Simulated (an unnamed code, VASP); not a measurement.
Ca2HfS4 at 2 levels of theory: results, times and hardware

The system is a crystal of composition Ca2HfS4. A relaxation of cell and atoms at the r²SCAN+rVV10 level (7 atoms, 4×4×6 k mesh) finished in 56 min in VASP, with 1 MPI rank on an Intel Xeon.

Starting cell: 7 atoms, space group P4/mmm, edges of 6.709, 6.709 and 3.611 Å, angles of 90°, 23.22 Å³ per atom. Relaxation of cell and atoms, computed with VASP 6.6.1. Settings: plane waves to 600 eV with PAW (Ca_sv, Hf_pv, S); a 4×4×6 k mesh; no spin polarisation. r²SCAN+rVV10 took 56 min with 1 MPI rank on an Intel Xeon. Result: relaxed volume 24.09 Å³/atom, no gap.

The time of r²SCAN+rVV10 includes a first step with PBE, which took 2.2 min.

Starting cell: 7 atoms, space group P1, edges of 6.691, 6.608 and 3.652 Å, angles of 90.8°, 89.1° and 90.1°, 23.06 Å³ per atom. Relaxation of cell and atoms, computed with the unnamed code. Settings: plane waves to 420 eV with PAW; a 4×4×6 k mesh; no spin polarisation; PBEsol. Result: relaxed volume 24.07 Å³/atom, gap 1.53 eV.

Each step of the r²SCAN+rVV10 run was launched with:
    mpirun -np 1 vasp_std > vasp.out

Each time is the wall time of a single run on a shared host, where other jobs can slow it. Gaps are read on the k mesh, which can miss the band edges. The results hold for the settings shown, and need not be converged.
